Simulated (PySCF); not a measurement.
The cost of calculations on C2H6NS

C2H6NS (SMILES CC(N)[S-]) has 10 atoms, and is taken here with a charge of −1 and with spin multiplicity 1. A run at the PBE0-D3(BJ)/ma-def2-TZVP level (182 basis functions) finished in 5.6 s in PySCF, on 1 thread of an Arm Neoverse V1. Every run below took under a minute.

Neighbour distances include: C–S 1.83 Å, C–N 1.47 Å, C–C 1.52 Å, N–H 1.02 Å. Single points, run with PySCF 2.14.0 (with in-house routines). Settings: ma-def2-TZVP (182 functions); density fitting. Hardware for each run: 1 thread of an Arm Neoverse V1.

Method            Energy (hartree)  HOMO–LUMO gap (eV)  Wall time
OPBE              −532.77840        1.90                14 s
r²SCAN-D3(BJ)     −532.75699        2.81                22 s
HF                −531.27507        7.16                1.7 s
B97-2             −532.84112        3.36                5.2 s
CAM-B3LYP-D3(BJ)  −532.81016        5.26                7.0 s
PBE0-D3(BJ)       −532.56968        3.57                5.6 s

On like hardware and at like settings, PBE0-D3(BJ) took about 0.39 times as long as OPBE. A ratio under one can come from fewer iterations or a quieter host. No ratio to OPBE is drawn for r²SCAN-D3(BJ), since the runs differ in settings. The highest filled level lies above zero in at least one run, where the extra charge is then held only by the finite basis.

Each time is the wall time of a single run on a shared host, where other jobs can slow it. Results belong to these settings; their convergence is not shown here.
